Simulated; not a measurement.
The cost of calculations on LiSiHO3

LiSiHO3 (SMILES [Li][O][Si](=O)O) has 6 atoms, and is taken here as neutral and with spin multiplicity 1. A run at the r²SCAN-D4/def2-SVP level (74 basis functions) took 4.5 s, on 1 thread of an Intel Xeon at 2.5 GHz (Skylake/Cascade Lake). Every run below took under ten seconds.

Neighbour distances: Si–O 1.51 to 1.63 Å, Li–O 1.60 Å, O–H 0.95 Å. Single points, computed with an electronic-structure code. Hardware for each run: 1 thread of an Intel Xeon at 2.5 GHz (Skylake/Cascade Lake).

Method     Basis                    Energy (hartree)  Wall time  Notes
r²SCAN-D4  def2-SVP (74 functions)  −523.02435        4.5 s      no search from other starts
HF         STO-3G (30 functions)    −515.05443        0.90 s

No cost ratio is given, since the runs differ in settings.

The r²SCAN-D4/def2-SVP run was launched with:
    dft run input.yaml --threads 1 --pin off --max-ram 2610MiB --events-out events.jsonl --progress --plain --runs-dir runs

Times are wall-clock times, each measured once on a shared host, where other jobs can slow it. The times of the program are those of a development build of December 2026. Unless noted, its times include a search for a lower state from other starts. The results hold for the settings shown, and need not be converged.
